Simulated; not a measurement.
# What PBE and PBE0 cost for WPt3

WPt3 has 4 atoms, and is taken here with a charge of −1 and with spin multiplicity 2. A run at the PBE0-D4/def2-TZVPD level (172 basis functions) needed 18 s, on 4 threads of an Arm Neoverse N1, building on an earlier run.

Neighbour distances: W–Pt 2.27 Å. Single points, run with an electronic-structure code. Settings: def2-TZVPD (172 functions); unrestricted; no search from other starts; core potential; started from an earlier run. Each run used 4 threads of an Arm Neoverse N1.

| Method | Energy (hartree) | Wall time |
| --- | --- | --- |
| PBE-D4 | −425.50694 | 9.0 s |
| r²SCAN-D4 | −425.48651 | 23 s |
| PBE0-D4 | −425.22381 | 18 s |

No ratio to PBE-D4 is drawn for r²SCAN-D4 or PBE0-D4, because of a start from an earlier run.

The PBE0-D4 run was launched with `dft run in.yaml --threads 4 --pin off --events-out ev --progress --plain --max-ram 3916MiB`.

Times are wall-clock times, each measured once on a shared host, where other jobs can slow it. The times of the program are those of a development build of December 2026. Results belong to these settings; their convergence is not shown here.
